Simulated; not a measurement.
Timings for Zr3P3: PBE, CCSD(T) and more

Zr3P3 has 6 atoms, and is taken here as neutral and with spin multiplicity 2. A run at the CCSD(T)/def2-SVP level (147 basis functions) finished in 5.0 min, on 4 threads of an Arm Neoverse V2, building on an earlier run.

Neighbour distances: Zr–Zr 2.71 to 3.54 Å, Zr–P 2.41 to 2.59 Å. Single points, computed with an electronic-structure code. Settings: unrestricted; no search from other starts; core potential; started from an earlier run. Each one ran with 4 threads of an Arm Neoverse V2.

Method      Basis                      Energy (hartree)  Correlation energy (hartree)  Dipole (D)  Wall time  Notes
PBE-D4      def2-TZVP (231 functions)  −1164.95171       –                             –           27 s
r²SCAN-D4   def2-TZVP (231 functions)  −1165.33885       –                             4.99        35 s       also forces
B3LYP-D4    def2-TZVP (231 functions)  −1165.42573       –                             –           44 s
PBE0-D4     def2-TZVP (231 functions)  −1164.92711       –                             –           21 s
r²SCANh-D4  def2-TZVP (231 functions)  −1165.27943       –                             –           46 s
MP2         def2-TZVP (231 functions)  −1163.26056       −1.41959                      –           14 s       15 frozen orbitals
RPA@PBE     def2-TZVP (231 functions)  −1163.79652       −2.09330                      –           24 s       15 frozen orbitals
CCSD(T)     def2-SVP (147 functions)   −1162.64499       −1.19026                      –           5.0 min    15 frozen orbitals

No ratio to PBE-D4/def2-TZVP is drawn for the higher levels, because of different settings or a start from an earlier run. ⟨S²⟩ of the unrestricted determinant reaches 1.80, against 0.75 for a pure spin state. The T1 diagnostic reaches 0.062, so coupled cluster is less dependable here than usual.

The CCSD(T)/def2-SVP run was launched with:
    dft run in.yaml --threads 4 --pin off --events-out ev --progress --plain --max-ram 4787MiB

Times are wall-clock times, each measured once on a shared host, where other jobs can slow it. The program was a development build of December 2026, and later builds may differ in speed. The results hold for the settings shown, and need not be converged.
